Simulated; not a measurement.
# The cost of calculations on BeN2

BeN2 has 3 atoms, and is taken here as neutral and with spin multiplicity 1. A run at the CCSD(T)/def2-QZVPP level (150 basis functions) needed 38 s, on 1 thread of an Arm Neoverse V1. Every run below took under five minutes.

Neighbour distances: N–N 1.25 Å, Be–N 1.51 to 1.56 Å. Single points, computed with an electronic-structure code. Settings: def2-QZVPP (150 functions). Each run used 1 thread of an Arm Neoverse V1.

| Method | Energy (hartree) | Correlation energy (hartree) | Wall time | Notes |
| --- | --- | --- | --- | --- |
| BLYP | −124.18068 | – | 21 s | unrestricted |
| PBE | −124.04706 | – | 21 s | unrestricted |
| B97M-V | −124.18997 | – | 62 s | unrestricted |
| r²SCAN | −124.12726 | – | 48 s | unrestricted |
| HF | −123.50017 | – | 10 s | unrestricted |
| B3LYP | −124.19954 | – | 20 s | unrestricted |
| PBE0 | −124.04066 | – | 13 s | unrestricted |
| ωB97M-V | −124.15168 | – | 52 s | unrestricted |
| B2PLYP | −124.10558 | – | 23 s | 3 frozen orbitals; unrestricted |
| CCSD(T) | −123.92947 | −0.47524 | 38 s | 3 frozen orbitals |

No ratio to PBE is drawn for the higher levels, because of different settings or searches for a lower state. ⟨S²⟩ of the unrestricted determinant reaches 1.07, against 0.00 for a pure spin state. The T1 diagnostic reaches 0.069, so coupled cluster is less dependable here than usual.

The CCSD(T) run was launched with `dft run in.yaml --threads 1 --pin off --events-out ev --progress --plain --max-ram 2393MiB`.

Times are wall-clock times, each measured once on a host shared with other jobs, which makes it rough. The times of the program are those of a development build of December 2026. Unless noted, its times include a search for a lower state from other starts. The results hold for the settings shown, and need not be converged.
